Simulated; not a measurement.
# Timings for C4H12Cl2N2Zr: PBE, PBE0 and more

C4H12Cl2N2Zr has 21 atoms, and is taken here as neutral and with spin multiplicity 3, which need not be its ground state. A run at the PBE0-D4/def2-TZVP level (372 basis functions) finished in 10 s, on one NVIDIA H100 GPU and 2 threads of an AMD EPYC 7R13 (Zen 3). Every run below took under a minute.

Neighbour distances include: Zr–Cl 2.39 to 2.40 Å, Zr–N 2.01 Å, Zr–C 2.89 to 2.90 Å, C–N 1.44 to 1.45 Å. Single points, run with an electronic-structure code. Settings: def2-TZVP (372 functions); unrestricted; no search from other starts; core potential. Each run used one NVIDIA H100 GPU and 2 threads of an AMD EPYC 7R13 (Zen 3).
- PBE-D4 (started from an earlier run): 6.0 s; energy −1236.12617 hartree
- r²SCAN-D4 (started from an earlier run): 7.0 s; energy −1236.63342 hartree
- PBE0-D4: 10 s; energy −1236.19472 hartree

No ratio to PBE-D4 is drawn for r²SCAN-D4 or PBE0-D4, because of different settings or a start from an earlier run.

The PBE0-D4 run was launched with `dft run in.yaml --threads 2 --pin off --events-out ev --progress --plain --max-ram 32768MiB --backend cuda --devices 0, --max-vram 18GiB`.

Each time is the wall time of a single run on a host shared with other jobs, which makes it rough. Other jobs may have used the GPU too. The times of the program are those of a development build of December 2026. Results belong to these settings; their convergence is not shown here.
